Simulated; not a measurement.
# Na2Cl: results and run times by method

Na2Cl has 3 atoms, and is taken here with a charge of +1 and with spin multiplicity 1. A run at the PBE0-D4/def2-SVPD level (63 basis functions) needed 2.3 s, on 1 thread of an Intel Xeon 6975P-C (Granite Rapids). Every run below took under ten seconds.

Neighbour distances: Na–Na 2.93 Å. No bond of normal length joins Na2 and Cl, which come within 3.98 Å. Single point with forces, computed with an electronic-structure code. Settings: def2-SVPD (63 functions). PBE0-D4 took 2.3 s on 1 thread of an Intel Xeon 6975P-C (Granite Rapids). Result: energy −783.91650 hartree.

Another geometry was used too. Neighbour distances: Na–Na 3.76 Å. No bond of normal length joins Na2 and Cl, which come within 3.74 Å. Single point with forces, run with an electronic-structure code. Settings: def2-TZVPD (116 functions). HF took 2.9 s on 1 thread of an Arm Neoverse N1. Result: energy −783.00122 hartree.

The PBE0-D4/def2-SVPD run was launched with `dft run input.yaml --threads 1 --pin off --max-ram 2560MiB --backend cpu --events-out ev --progress --plain --runs-dir out`.

Each time is the wall time of a single run on a shared host, where other jobs can slow it. The program was a development build of December 2026, and later builds may differ in speed. Unless noted, its times include a search for a lower state from other starts. Results belong to these settings; their convergence is not shown here.
